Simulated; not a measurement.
# The cost of calculations on Ga64P63O

The system is a supercell of composition Ga64P63O with a charge of +1 per cell. A run at the HSE06 level (128 atoms, 1×1×1 shifted k mesh) took 2.6 min, on one NVIDIA H100 GPU and 11 threads of an AMD EPYC 7R13 (Zen 3).

Cell: 128 atoms, edges of 15.382 Å, angles of 60°, 20.11 Å³ per atom. Single points with forces, populations and analysis of states, run with an electronic-structure code. Settings: a 1×1×1 shifted k mesh; no spin polarisation; symmetry off. Each one ran with one NVIDIA H100 GPU and 11 threads of an AMD EPYC 7R13 (Zen 3).

| Method | Basis | Gap (eV) | Largest force (eV/Å) | Wall time | Notes |
| --- | --- | --- | --- | --- | --- |
| r²SCAN | PAW, 500 eV | 0.99 | 0.064 | 34 s | also fields on a grid |
| HSE06 | PAW, 420 eV | 1.48 | 0.044 | 2.6 min |  |

No cost ratio is given, since the runs differ in settings.

The HSE06 run was launched with `dft run in.yaml --threads 11 --pin off --max-ram 161500MiB --runs-dir r --events-out ev --progress --plain --backend cuda --devices 0, --max-vram 75GiB`.

Times are wall-clock times, each measured once on a shared host, where other jobs can slow it. Other jobs may have used the GPU too. The times of the program are those of a development build of December 2026. Gaps lie between the cell's highest filled and lowest empty level on the k mesh. Results belong to these settings; their convergence is not shown here.
